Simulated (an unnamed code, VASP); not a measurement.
# How long does HSE06 take for ScC36O8?

The system is a slab of composition ScC36O8. A run at the HSE06 level (45 atoms, 3×3×1 k mesh) took 7.1 min in the unnamed code, on 4 threads of an Intel Xeon 6975P-C (Granite Rapids).

Cell: 45 atoms, edges of 5.044, 5.044 and 25.084 Å, angles of 90°. Single points, run with the unnamed code. Settings: no spin polarisation. Each one ran with 4 threads of an Intel Xeon 6975P-C (Granite Rapids).

| Method | Basis | k mesh | Gap (eV) | Wall time |
| --- | --- | --- | --- | --- |
| r²SCAN | PAW, 500 eV | 4×4×1 | none | 28 s |
| HSE06 | PAW, 420 eV | 3×3×1 | none | 7.1 min |

No ratio is drawn from the two times, since the runs differ in settings.

The cell is the same as above. Single points with forces and stress, run with VASP 6.6.1. Settings: a 4×4×1 k mesh; no spin polarisation.

| Method | Basis | Gap (eV) | Largest force (eV/Å) |
| --- | --- | --- | --- |
| PBE | PAW (C, O, Sc_sv), 520 eV | none | 0.113 |
| r²SCAN | PAW (C, O, Sc_sv), 580 eV | none | 0.208 |

The HSE06 run was launched with `dft run input.yaml --threads 4 --pin off --max-ram 11776MiB --backend cpu --events-out ev --progress --plain --runs-dir out`.

Each time is the wall time of a single run on a host shared with other jobs, which makes it rough. The unnamed code was a development build of December 2026, and later builds may differ in speed. Results belong to these settings; their convergence is not shown here.
